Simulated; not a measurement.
# What r²SCAN and CCSD(T) cost for C3H3NOS

C3H3NOS (SMILES N#CC1OC1S) has 9 atoms, and is taken here as neutral and with spin multiplicity 1. A run at the CCSD(T)/def2-SVP level (103 basis functions) took 9.3 s, on 2 threads of an Arm Neoverse V1. Every run below took under ten seconds.

Neighbour distances include: C–S 1.81 Å, C–O 1.40 to 1.43 Å, C–N 1.16 Å, C–C 1.45 to 1.49 Å. Single points, computed with an electronic-structure code. Each one ran with 2 threads of an Arm Neoverse V1.

| Method | Basis | Energy (hartree) | Correlation energy (hartree) | Wall time | Notes |
| --- | --- | --- | --- | --- | --- |
| MP2 | def2-TZVPP (239 functions) | −643.29266 | −1.06765 | 6.0 s | 10 frozen orbitals |
| CCSD(T) | def2-SVP (103 functions) | −642.72338 | −0.92613 | 9.3 s | 10 frozen orbitals |

No ratio is drawn from the two times, since the runs differ in settings.

Another geometry was used too. Neighbour distances include: C–S 1.80 Å, C–O 1.38 to 1.40 Å, C–N 1.14 Å, C–C 1.43 to 1.47 Å. Single point, computed with an electronic-structure code. Settings: def2-SVP (103 functions); no search from other starts. r²SCAN-D4 took 2.4 s on 2 threads of an Arm Neoverse V1. Result: energy −643.74110 hartree, HOMO–LUMO gap 5.56 eV.

The CCSD(T)/def2-SVP run was launched with `dft run input.yaml --threads 2 --pin off --max-ram 5220MiB --events-out events.jsonl --progress --plain --runs-dir runs`.

Times are wall-clock times, each measured once on a shared host, where other jobs can slow it. The program was a development build of December 2026, and later builds may differ in speed. Unless noted, its times include a search for a lower state from other starts. The results hold for the settings shown, and need not be converged.
